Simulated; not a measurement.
# CH2ClF3Si at 2 levels of theory: results, times and hardware

CH2ClF3Si (SMILES F[Si](F)(F)CCl) has 8 atoms, and is taken here as neutral and with spin multiplicity 3, which need not be its ground state. A run at the PBE0/def2-SVPD level (156 basis functions) finished in 11 s, on 2 threads of an Intel Xeon 6975P-C (Granite Rapids). Every run below took under a minute.

Neighbour distances: C–Cl 1.79 Å, Si–F 1.60 Å, Si–C 1.85 Å, C–H 1.10 Å. Single point, run with an electronic-structure code. Settings: def2-SVPD (156 functions); unrestricted. PBE0 took 11 s on 2 threads of an Intel Xeon 6975P-C (Granite Rapids). Result: energy −1087.43238 hartree.

Another geometry was used too. Neighbour distances: C–Cl 1.80 Å, Si–F 1.58 to 1.59 Å, Si–C 1.89 Å, C–H 1.09 Å. Single point, run with an electronic-structure code. Settings: def2-SVP (102 functions); unrestricted; no search from other starts. r²SCAN-D4 took 1.9 s on 2 threads of an Intel Xeon 6975P-C (Granite Rapids). Result: energy −1087.79544 hartree.

The PBE0/def2-SVPD run was launched with `dft run input.yaml --threads 2 --pin off --max-ram 4350MiB --events-out events.jsonl --progress --plain --runs-dir runs`.

Times are wall-clock times, each measured once on a shared host, where other jobs can slow it. The times of the program are those of a development build of December 2026. Unless noted, its times include a search for a lower state from other starts. The results hold for the settings shown, and need not be converged.
